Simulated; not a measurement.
What HF and r²SCAN cost for CH8BNSi3

CH8BNSi3 (SMILES B[SiH2][SiH2][SiH2]C#N) has 14 atoms, and is taken here as neutral and with spin multiplicity 1. A run at the r²SCAN-D4/def2-SVP level (136 basis functions) needed 1.6 s, on 2 threads of an Intel Xeon 6975P-C (Granite Rapids). Every run below took under ten seconds.

Neighbour distances include: Si–Si 2.32 to 2.35 Å, Si–C 1.87 Å, B–Si 1.93 Å, C–N 1.15 Å. Single points, computed with an electronic-structure code. Hardware for each run: 2 threads of an Intel Xeon 6975P-C (Granite Rapids).

Method     Basis                     Energy (hartree)  HOMO–LUMO gap (eV)  Wall time  Notes
r²SCAN-D4  def2-SVP (136 functions)  −990.41518        4.05                1.6 s      no search from other starts
HF         STO-3G (50 functions)     −976.99409        –                   0.24 s

No cost ratio is given, since the runs differ in settings.

The r²SCAN-D4/def2-SVP run was launched with:
    dft run input.yaml --threads 2 --pin off --max-ram 5220MiB --events-out events.jsonl --progress --plain --runs-dir runs

Each time is the wall time of a single run on a shared host, where other jobs can slow it. The times of the program are those of a development build of December 2026. Unless noted, its times include a search for a lower state from other starts. The results hold for the settings shown, and need not be converged.
